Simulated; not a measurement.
Cd2TeSe: results and run times by method

The system is a crystal of composition Cd2TeSe. A run at the HSE06 level (16 atoms, 4×4×2 k mesh) finished in 25 min, on 8 threads of an Intel Xeon at 2.7 GHz.

Cell: 16 atoms, space group Cm, edges of 7.696, 7.689 and 8.899 Å, angles of 90°, 106.8° and 99.8°, 31.01 Å³ per atom. Single points with forces, stress and bands on a path, computed with an electronic-structure code. Settings: plane waves to 420 eV with PAW; no spin polarisation.

Method  k mesh  Gap (eV)  Pressure (GPa)  Largest force (eV/Å)  Wall time  Hardware
PBEsol  6×6×4   0.42      0.0             0.002                 88 s       4 threads, AMD EPYC 9R45 (Zen 5)
HSE06   4×4×2   1.41      1.6             0.013                 25 min     8 threads, Intel Xeon at 2.7 GHz

No cost ratio is given, since the runs differ in hardware and settings.

The HSE06 run was launched with:
    dft run input.yaml --threads 8 --pin off --max-ram 20480MiB --backend cpu --events-out ev --progress --plain --runs-dir out

Each time is the wall time of a single run on a shared host, where other jobs can slow it. The times of the program are those of a development build of December 2026. Gaps are read on the k mesh, which can miss the band edges. The results hold for the settings shown, and need not be converged.
